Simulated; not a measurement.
# SnSi2N2H8: results and run times by method

SnSi2N2H8 (SMILES [SiH3]N[SiH2][NH][SnH]) has 13 atoms, and is taken here as neutral and with spin multiplicity 1. A run at the CCSD(T)/def2-SVP level (130 basis functions) finished in 23 s, on 2 threads of an Intel Xeon Platinum 8488C (Sapphire Rapids).

Neighbour distances include: Sn–N 2.06 Å, Si–N 1.74 Å, Sn–H 1.79 Å, Si–H 1.49 to 1.50 Å. Single points, computed with an electronic-structure code. Settings: core potential. Hardware for each run: 2 threads of an Intel Xeon Platinum 8488C (Sapphire Rapids).
- PBE0 (def2-SVPD, 184 functions; also forces): 8.4 s; energy −907.03370 hartree, HOMO–LUMO gap 4.38 eV, dipole 1.10 D
- MP2 (def2-TZVPP, 308 functions; 16 frozen orbitals): 15 s; energy −905.91744 hartree, correlation energy −0.98815 hartree
- CCSD(T) (def2-SVP, 130 functions; 16 frozen orbitals): 23 s; energy −905.29400 hartree, correlation energy −0.72158 hartree

No ratio to PBE0/def2-SVPD is drawn for MP2/def2-TZVPP or CCSD(T)/def2-SVP, since the runs differ in settings.

Another geometry was used too. Neighbour distances include: Sn–N 2.06 Å, Si–N 1.73 to 1.74 Å, Sn–H 1.84 Å, Si–H 1.46 to 1.47 Å. Single point, run with an electronic-structure code. Settings: def2-SVP (130 functions); no search from other starts; core potential. r²SCAN-D4 took 2.8 s on 2 threads of an Intel Xeon Platinum 8488C (Sapphire Rapids). Result: energy −907.35029 hartree, HOMO–LUMO gap 3.02 eV.

The CCSD(T)/def2-SVP run was launched with `dft run input.yaml --threads 2 --pin off --max-ram 6090MiB --events-out events.jsonl --progress --plain --runs-dir runs`.

Times are wall-clock times, each measured once on a shared host, where other jobs can slow it. The program was a development build of December 2026, and later builds may differ in speed. Unless noted, its times include a search for a lower state from other starts. The results hold for the settings shown, and need not be converged.
